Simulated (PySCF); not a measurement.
# How long does B3LYP take for As6H6?

As6H6 has 12 atoms, and is taken here as neutral and with spin multiplicity 1. An NMR calculation at the B3LYP/pcSseg-1 level (276 basis functions) took 87 s in PySCF, on 1 thread of an Arm Neoverse V2. Every run below took under five minutes.

Neighbour distances: As–As 2.44 to 2.47 Å, As–H 1.53 Å. NMR calculations, computed with PySCF 2.14.0 (with in-house routines). Settings: pcSseg-1 (276 functions); density fitting. Each run used 1 thread of an Arm Neoverse V2.

| Method | Mean H shielding (ppm) | HOMO–LUMO gap (eV) | Wall time | Notes |
| --- | --- | --- | --- | --- |
| B3LYP | 28.22 | 4.74 | 87 s |  |
| PBE0 | 27.97 | 5.08 | 1.8 min | also field gradients and fields on a grid |

No ratio is drawn from the two times, since the runs differ in settings.

Times are wall-clock times, each measured once on a host shared with other jobs, which makes it rough. The results hold for the settings shown, and need not be converged.
